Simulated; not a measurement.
# How long does HSE06 take for Ge12O23?

The system is a supercell of composition Ge12O23 with a charge of +1 per cell. A run at the HSE06 level (35 atoms, 1×1×1 shifted k mesh) needed 74 s, on one NVIDIA H100 GPU and 2 threads of an AMD EPYC 7R13 (Zen 3), building on an earlier run.

Cell: 35 atoms, edges of 7.694, 7.694 and 10.184 Å, angles of 70.7°, 70.7° and 69.9°, 14.80 Å³ per atom. Single points with forces, computed with an electronic-structure code. Settings: a 1×1×1 shifted k mesh; spin-polarised; total moment held. Each one ran with one NVIDIA H100 GPU and 2 threads of an AMD EPYC 7R13 (Zen 3).
- PBE (plane waves to 550 eV with PAW (an earlier set)): 4.9 s; gap 0.65 eV, largest force 0.023 eV/Å, net moment 1.00 μB
- r²SCAN (plane waves to 500 eV with PAW (an earlier set)): 7.9 s; gap 1.12 eV, largest force 0.599 eV/Å, net moment 1.00 μB
- HSE06 (plane waves to 420 eV with PAW (an earlier set); started from an earlier run; also populations, field gradients and analysis of states): 74 s; gap 1.78 eV, largest force 0.877 eV/Å, net moment 1.00 μB

No ratio to PBE is drawn for r²SCAN or HSE06, since the runs differ in settings. At one k point in this cell, the results of HSE06 may be off.

Each time is the wall time of a single run on a host shared with other jobs, which makes it rough. Other jobs may have used the GPU too. The program was a development build of December 2026, and later builds may differ in speed. With spin, its times can include a search for a lower state. Gaps lie between the cell's highest filled and lowest empty level on the k mesh. The 1×1×1 mesh is coarse, and a denser one would cost more. The results hold for the settings shown, and need not be converged.
